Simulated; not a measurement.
# LiGa48O72 at 2 levels of theory: results, times and hardware

The system is a supercell of composition LiGa48O72 with a charge of +1 per cell. A run at the HSE06 level (121 atoms, 1×1×1 shifted k mesh) needed 54 s, on one NVIDIA GB200 GPU and 8 threads of an Arm Neoverse V2. Every run below took under a minute.

Cell: 121 atoms, edges of 12.277, 9.142 and 11.621 Å, angles of 90°, 103.7° and 90°, 10.47 Å³ per atom. Single point with forces, populations and analysis of states, run with an electronic-structure code. Settings: plane waves to 420 eV with PAW; a 1×1×1 shifted k mesh; no spin polarisation; symmetry off. HSE06 took 54 s on one NVIDIA GB200 GPU and 8 threads of an Arm Neoverse V2. Result: gap 5.03 eV, largest force 0.201 eV/Å.

Starting cell: 121 atoms, edges of 12.277, 9.142 and 11.621 Å, angles of 90°, 103.7° and 90°, 10.47 Å³ per atom. Its atoms' positions may differ from those above. Relaxation of the atoms, run with an electronic-structure code. Further output: populations. Settings: plane waves to 420 eV with PAW; a 1×1×1 shifted k mesh; no spin polarisation; symmetry off. PBEsol took 7.5 s on one NVIDIA GB200 GPU and 8 threads of an Arm Neoverse V2. Result: gap 3.17 eV.

The HSE06 run was launched with `dft run in.yaml --threads 8 --pin off --max-ram 118750MiB --runs-dir r --events-out ev --progress --plain --backend cuda --devices 0, --max-vram 170GiB`.

Each time is the wall time of a single run on a host shared with other jobs, which makes it rough. Other jobs may have used the GPU too. The times of the program are those of a development build of December 2026. Gaps lie between the cell's highest filled and lowest empty level on the k mesh. The results hold for the settings shown, and need not be converged.
